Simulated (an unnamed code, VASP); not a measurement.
# Ga6As6: results and run times by method

The system is a slab of composition Ga6As6. A run at the HSE06 level (12 atoms, 4×3×1 k mesh) finished in 10 s in the unnamed code, on one NVIDIA GB200 GPU and 8 threads of an Arm Neoverse V2.

Starting cell: 12 atoms, edges of 4.006, 5.665 and 24.015 Å, angles of 90°. Relaxation of the atoms, computed with the unnamed code. Settings: plane waves to 500 eV with PAW (an earlier set); an 8×6×1 k mesh; no spin polarisation. r²SCAN took 67 s on one NVIDIA H100 GPU and 2 threads of an AMD EPYC 7R13 (Zen 3). Result: gap 1.23 eV.

Another structure of this composition: 12 atoms, edges of 4.002, 5.660 and 23.006 Å, angles of 90°. Single point with forces, populations and analysis of states, computed with the unnamed code. Settings: plane waves to 420 eV with PAW; a 4×3×1 k mesh; no spin polarisation. HSE06 took 10 s on one NVIDIA GB200 GPU and 8 threads of an Arm Neoverse V2. Result: gap 1.51 eV, largest force 0.098 eV/Å.

Another structure of this composition, at the start: 12 atoms, edges of 4.004, 5.663 and 30.438 Å, angles of 90°. Relaxation of the atoms, computed with VASP 6.6.1. Settings: plane waves to 520 eV with PAW (As, Ga_d); an 8×6×1 k mesh; no spin polarisation; PBEsol. Result: gap 0.83 eV.

The HSE06 run was launched with `dft run in.yaml --threads 8 --pin off --max-ram 118750MiB --runs-dir r --events-out ev --progress --plain --backend cuda --devices 0, --max-vram 170GiB`.

Each time is the wall time of a single run on a shared host, where other jobs can slow it. Other jobs may have used the GPU too. The times of the unnamed code are those of a development build of December 2026. Gaps lie between the cell's highest filled and lowest empty level on the k mesh. The results hold for the settings shown, and need not be converged.
